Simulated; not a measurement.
# SiPH3Se at 4 levels of theory: results, times and hardware

SiPH3Se (SMILES [SiH2]1[PH]=[Se+]1) has 6 atoms, and is taken here with a charge of +1 and with spin multiplicity 2. A run at the CCSD(T)/def2-SVP level (83 basis functions) needed 19 s, on 1 thread of an Arm Neoverse V1.

Neighbour distances include: P–Se 2.27 Å, Si–Se 2.36 Å, Si–P 2.25 Å, P–H 1.42 Å. Single points, run with an electronic-structure code. Settings: unrestricted. Each one ran with 1 thread of an Arm Neoverse V1.
- PBE0 (def2-TZVPD, 170 functions; also forces): 22 s; energy −3033.40153 hartree
- MP2 (def2-TZVPP, 174 functions; 19 frozen orbitals): 16 s; energy −3031.52320 hartree, correlation energy −0.50332 hartree
- CCSD(T) (def2-SVP, 83 functions; 19 frozen orbitals): 19 s; energy −3030.96867 hartree, correlation energy −0.47537 hartree

No ratio to PBE0/def2-TZVPD is drawn for MP2/def2-TZVPP or CCSD(T)/def2-SVP, since the runs differ in settings.

Another geometry was used too. Neighbour distances include: P–Se 2.24 Å, Si–Se 2.37 Å, Si–P 2.30 Å, P–H 1.41 Å. Single point, run with an electronic-structure code. Settings: def2-SVP (83 functions); unrestricted; no search from other starts. r²SCAN-D4 took 4.8 s on 1 thread of an Arm Neoverse V1. Result: energy −3033.36106 hartree.

The CCSD(T)/def2-SVP run was launched with `dft run input.yaml --threads 1 --pin off --max-ram 2610MiB --events-out events.jsonl --progress --plain --runs-dir runs`.

Times are wall-clock times, each measured once on a host shared with other jobs, which makes it rough. The program was a development build of December 2026, and later builds may differ in speed. Unless noted, its times include a search for a lower state from other starts. The results hold for the settings shown, and need not be converged.
